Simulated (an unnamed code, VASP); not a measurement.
# HgTe: results and run times by method

The system is a wire of composition HgTe. A relaxation of the atoms and part of the cell at the r²SCAN level (2 atoms, 1×1×24 k mesh) finished in 3.1 min in the unnamed code, on 2 threads of an Intel Xeon 6975P-C (Granite Rapids).

Starting cell: 2 atoms, edges of 11.300, 9.300 and 2.714 Å, angles of 90°. Relaxation of the atoms and part of the cell, computed with the unnamed code. Further output: populations and fields on a grid. Settings: plane waves to 500 eV with PAW; a 1×1×24 k mesh; spin-polarised. r²SCAN took 3.1 min on 2 threads of an Intel Xeon 6975P-C (Granite Rapids). Result: no gap, net moment 0.08 μB.

Another structure of this composition: 2 atoms, edges of 9.000, 9.300 and 5.388 Å, angles of 90°. Single point with forces, stress and populations, computed with VASP 6.6.1. Settings: plane waves to 520 eV with PAW (Hg, Te); a 1×1×13 k mesh; spin-polarised; PBE with 1 MPI rank on an Intel Xeon 6975P-C (Granite Rapids). Result: no gap, net moment 0.46 μB.

The r²SCAN run was launched with `dft run input.yaml --threads 2 --pin off --max-ram 5120MiB --backend cpu --events-out ev --progress --plain --runs-dir out`.

Times are wall-clock times, each measured once on a shared host, where other jobs can slow it. The unnamed code was a development build of December 2026, and later builds may differ in speed. With spin, its times can include a search for a lower state. The 1×1×13 and 1×1×24 meshes are coarse, and a denser one would cost more. Some runs may not have reached the lowest state. Results belong to these settings; their convergence is not shown here.
